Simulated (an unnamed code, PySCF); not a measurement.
How long does CCSD(T) take for SiClF3?

SiClF3 has 5 atoms, and is taken here as neutral and with spin multiplicity 1. A run at the CCSD(T)/def2-QZVPP level (311 basis functions) finished in 23 s in the unnamed code, on one NVIDIA H100 GPU and 5 threads of an AMD EPYC 7R13 (Zen 3).

Neighbour distances: Si–Cl 2.00 Å, Si–F 1.57 Å. Single points, run with the unnamed code.

Method     Basis                       Energy (hartree)  Correlation energy (hartree)  HOMO–LUMO gap (eV)  Wall time  Hardware                                            Notes
BLYP-D4    def2-TZVPP (177 functions)  −1049.63171       –                             –                   1.3 s      5 threads, AMD EPYC 7R13 (Zen 3)
PBE-D4     def2-TZVPP (177 functions)  −1049.02941       –                             –                   1.3 s      5 threads, AMD EPYC 7R13 (Zen 3)
B97M-V     def2-TZVPP (177 functions)  −1049.34948       –                             –                   3.3 s      5 threads, AMD EPYC 7R13 (Zen 3)
r²SCAN-D4  def2-TZVPP (177 functions)  −1049.47704       –                             –                   2.2 s      5 threads, AMD EPYC 7R13 (Zen 3)
B3LYP-D4   def2-TZVPP (177 functions)  −1049.68596       –                             –                   2.0 s      5 threads, AMD EPYC 7R13 (Zen 3)
PBE0-D4    def2-TZVPP (177 functions)  −1049.09356       –                             10.86               2.2 s      5 threads, AMD EPYC 7R13 (Zen 3)
ωB97M-V    def2-TZVPP (177 functions)  −1049.54714       –                             –                   4.6 s      5 threads, AMD EPYC 7R13 (Zen 3)
PBE-QIDH   def2-TZVPP (177 functions)  −1048.89679       –                             –                   3.5 s      5 threads, AMD EPYC 7R13 (Zen 3)                    13 frozen orbitals
RPA@PBE    def2-TZVPP (177 functions)  −1048.69594       −1.57283                      –                   3.1 s      5 threads, AMD EPYC 7R13 (Zen 3)                    13 frozen orbitals
CCSD(T)    def2-TZVPP (177 functions)  −1048.27815       −1.09033                      –                   28 s       5 threads, AMD EPYC 7R13 (Zen 3)                    13 frozen orbitals
CCSD(T)    def2-QZVPP (311 functions)  −1048.41803       −1.19278                      –                   23 s       1 × NVIDIA H100 + 5 threads, AMD EPYC 7R13 (Zen 3)  13 frozen orbitals

No ratio to PBE-D4/def2-TZVPP is drawn for the higher levels, because of different hardware or settings or possibly different loads on the hosts. A busy host probably lengthened several of these runs.

Neighbour distances: Si–Cl 2.00 Å, Si–F 1.57 Å. Single points, run with PySCF 2.14.0. Settings: def2-TZVPP (177 functions); density fitting. Each one ran with 8 threads of an AMD EPYC 9R45 (Zen 5).

Method     Energy (hartree)  Correlation energy (hartree)  HOMO–LUMO gap (eV)  Dipole (D)  Notes
PBE-D4     −1049.02948       –                             8.25                0.60
r²SCAN-D4  −1049.47714       –                             9.24                0.59
PBE0-D4    −1049.09358       –                             10.86               0.65
B2PLYP     −1049.25200       –                             –                   –           13 frozen orbitals
MP2        −1048.22873       −1.04109                      –                   –           13 frozen orbitals
CCSD(T)    −1048.27901       −1.09137                      –                   –           13 frozen orbitals

No ratio to PBE-D4 is drawn for the higher levels, because of a very short run. MP2 gives 95 % of the correlation energy of CCSD(T).

Neighbour distances at the start: Si–Cl 2.00 Å, Si–F 1.57 Å. Geometry optimisation, run with the unnamed code. Settings: def2-TZVP (167 functions). PBE0-D4 took 11 s on one NVIDIA H100 GPU and 4 threads of an AMD EPYC 7R13 (Zen 3). Result: energy −1049.09331 hartree, dipole 0.65 D.

The CCSD(T)/def2-QZVPP run was launched with:
    dft run in.yaml --threads 5 --pin off --events-out ev --progress --plain --max-ram 66560MiB --backend cuda --devices 0, --max-vram 37GiB

Times are wall-clock times, each measured once on a host shared with other jobs, which makes it rough. Other jobs may have used the GPU too. The unnamed code was a development build of December 2026, and later builds may differ in speed. Unless noted, its times include a search for a lower state from other starts. The results hold for the settings shown, and need not be converged.
